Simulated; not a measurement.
# How long does CCSD(T) take for InNH3OBr?

InNH3OBr (SMILES [NH2][In]([OH])[Br]) has 7 atoms, and is taken here as neutral and with spin multiplicity 1. A run at the CCSD(T)/def2-TZVPP level (202 basis functions) took 4.2 s, on one NVIDIA H100 GPU and 2 threads of an AMD EPYC 7R13 (Zen 3). Every run below took under ten seconds.

Neighbour distances include: In–Br 2.46 Å, In–O 1.97 Å, In–N 2.00 Å, O–H 0.96 Å. Single points, computed with an electronic-structure code. Settings: core potential.

| Method | Basis | Energy (hartree) | Correlation energy (hartree) | HOMO–LUMO gap (eV) | Dipole (D) | Wall time | Hardware | Notes |
| --- | --- | --- | --- | --- | --- | --- | --- | --- |
| BLYP-D4 | def2-TZVPP (202 functions) | −2896.18029 | – | 3.67 | – | 2.4 s | 2 threads, AMD EPYC 7R13 (Zen 3) |  |
| revPBE-D4 | def2-TZVPP (202 functions) | −2896.01590 | – | 3.82 | – | 2.1 s | 2 threads, AMD EPYC 7R13 (Zen 3) |  |
| B97M-V | def2-TZVPP (202 functions) | −2895.72157 | – | 4.25 | – | 8.5 s | 2 threads, AMD EPYC 7R13 (Zen 3) |  |
| r²SCAN-D4 | def2-TZVPP (202 functions) | −2896.20937 | – | 4.31 | 1.67 | 4.6 s | 2 threads, AMD EPYC 7R13 (Zen 3) | also forces |
| HSE06-D4 | def2-TZVPP (202 functions) | −2895.77636 | – | 5.27 | – | 4.1 s | 2 threads, AMD EPYC 7R13 (Zen 3) |  |
| PBE0-D4 | def2-TZVPP (202 functions) | −2895.77941 | – | 6.04 | – | 4.0 s | 2 threads, AMD EPYC 7R13 (Zen 3) |  |
| ωB97X-V | def2-TZVPP (202 functions) | −2895.91690 | – | 10.50 | – | 9.5 s | 2 threads, AMD EPYC 7R13 (Zen 3) |  |
| PBE-QIDH | def2-TZVPP (202 functions) | −2895.24710 | – | – | – | 7.5 s | 2 threads, AMD EPYC 7R13 (Zen 3) | 15 frozen orbitals |
| MP2 | def2-QZVPP (375 functions) | −2894.45162 | −1.56134 | – | – | 7.5 s | 1 × NVIDIA H100 + 2 threads, AMD EPYC 7R13 (Zen 3) | 15 frozen orbitals |
| RPA@PBE | def2-TZVPP (202 functions) | −2894.27334 | −1.50525 | – | – | 7.5 s | 2 threads, AMD EPYC 7R13 (Zen 3) | 15 frozen orbitals |
| CCSD(T) | def2-TZVPP (202 functions) | −2893.88984 | −1.05712 | – | – | 4.2 s | 1 × NVIDIA H100 + 2 threads, AMD EPYC 7R13 (Zen 3) | 15 frozen orbitals |

On like hardware and at like settings, PBE0-D4/def2-TZVPP took about 1.7 times as long as BLYP-D4/def2-TZVPP, PBE-QIDH/def2-TZVPP about 3.1 times and RPA@PBE/def2-TZVPP about 3.1 times. No ratio to BLYP-D4/def2-TZVPP is drawn for r²SCAN-D4/def2-TZVPP, MP2/def2-QZVPP or CCSD(T)/def2-TZVPP, since the runs differ in hardware or settings.

The CCSD(T)/def2-TZVPP run was launched with `dft run in.yaml --threads 2 --pin off --events-out ev --progress --plain --max-ram 32768MiB --backend cuda --devices 0, --max-vram 18GiB`.

Each time is the wall time of a single run on a host shared with other jobs, which makes it rough. Other jobs may have used the GPU too. The program was a development build of December 2026, and later builds may differ in speed. Unless noted, its times include a search for a lower state from other starts. The results hold for the settings shown, and need not be converged.
